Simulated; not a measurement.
# CH2BrSi: results and run times by method

CH2BrSi has 5 atoms, and is taken here with a charge of −1 and with spin multiplicity 1. A run at the CCSD(T)/def2-TZVPPD level (176 basis functions) needed 27 s, on 2 threads of an Arm Neoverse V1. Every run below took under a minute.

Neighbour distances: Si–C 1.64 Å, Br–H 1.45 Å, C–H 1.08 Å. No bond of normal length joins CHSi and HBr, which come within 3.11 Å. Single points, computed with an electronic-structure code. Settings: def2-TZVPPD (176 functions). Hardware for each run: 2 threads of an Arm Neoverse V1.

| Method | Energy (hartree) | Correlation energy (hartree) | HOMO–LUMO gap (eV) | Wall time | Notes |
| --- | --- | --- | --- | --- | --- |
| PBE-D4 | −2902.34110 | – | – | 2.7 s |  |
| r²SCAN-D4 | −2902.85270 | – | – | 6.0 s |  |
| B3LYP-D4 | −2902.98111 | – | – | 4.2 s |  |
| PBE0-D4 | −2902.44918 | – | 3.56 | 4.0 s |  |
| ωB97M-V | −2902.73458 | – | – | 13 s |  |
| CCSD(T) | −2900.94143 | −0.63686 | – | 27 s | 15 frozen orbitals |

With matching settings and hardware, r²SCAN-D4 took about 2.3 times as long as PBE-D4, ωB97M-V about 4.9 times and CCSD(T) about 10 times.

The CCSD(T) run was launched with `dft run in.yaml --threads 2 --pin off --events-out ev --progress --plain --max-ram 4352MiB`.

Times are wall-clock times, each measured once on a host shared with other jobs, which makes it rough. The program was a development build of December 2026, and later builds may differ in speed. Unless noted, its times include a search for a lower state from other starts. The results hold for the settings shown, and need not be converged.
